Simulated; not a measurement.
# Timings for CH6AlNS: LDA, CCSD(T) and more

CH6AlNS (SMILES [AlH2][NH]CS) has 10 atoms, and is taken here as neutral and with spin multiplicity 1. A run at the CCSD(T)/def2-TZVPP level (230 basis functions) needed 76 s, on 2 threads of an AMD EPYC 9R14 (Zen 4). Every run below took under five minutes.

Neighbour distances include: C–S 1.84 Å, Al–N 1.78 Å, C–N 1.43 Å, S–H 1.34 Å. Single points, computed with an electronic-structure code. Each one ran with 2 threads of an AMD EPYC 9R14 (Zen 4).

| Method | Basis | Energy (hartree) | Correlation energy (hartree) | HOMO–LUMO gap (eV) | Dipole (D) | Wall time | Notes |
| --- | --- | --- | --- | --- | --- | --- | --- |
| LDA | def2-TZVPP (230 functions) | −733.88642 | – | 3.81 | – | 1.3 s |  |
| BLYP-D4 | def2-TZVPP (230 functions) | −737.13267 | – | 3.85 | – | 2.1 s |  |
| B97M-V | def2-TZVPP (230 functions) | −736.99618 | – | 4.34 | – | 8.0 s |  |
| r²SCAN-D4 | def2-TZVPP (230 functions) | −737.04807 | – | 4.45 | 1.83 | 4.6 s | also forces |
| HSE06-D4 | def2-TZVPP (230 functions) | −736.77569 | – | 5.10 | – | 3.2 s |  |
| PBE0-D4 | def2-TZVPP (230 functions) | −736.79519 | – | 5.86 | – | 3.0 s |  |
| ωB97X-V | def2-TZVPP (230 functions) | −737.03030 | – | 10.12 | – | 7.5 s |  |
| B2PLYP | def2-TZVPP (230 functions) | −736.83223 | – | – | – | 5.5 s | 12 frozen orbitals |
| MP2 | def2-QZVPP (434 functions) | −736.04998 | −0.69543 | – | – | 20 s | 12 frozen orbitals |
| RPA@PBE | def2-TZVPP (230 functions) | −736.39190 | −1.11088 | – | – | 5.0 s | 12 frozen orbitals |
| CCSD(T) | def2-TZVPP (230 functions) | −736.05435 | −0.72331 | – | – | 76 s | 12 frozen orbitals |

On like hardware and at like settings, B2PLYP/def2-TZVPP took about 4.2 times as long as LDA/def2-TZVPP, RPA@PBE/def2-TZVPP about 3.8 times and CCSD(T)/def2-TZVPP about 58 times. No ratio to LDA/def2-TZVPP is drawn for r²SCAN-D4/def2-TZVPP or MP2/def2-QZVPP, since the runs differ in settings.

The CCSD(T)/def2-TZVPP run was launched with `dft run in.yaml --threads 2 --pin off --events-out ev --progress --plain --max-ram 4352MiB`.

Times are wall-clock times, each measured once on a host shared with other jobs, which makes it rough. The times of the program are those of a development build of December 2026. Unless noted, its times include a search for a lower state from other starts. Results belong to these settings; their convergence is not shown here.
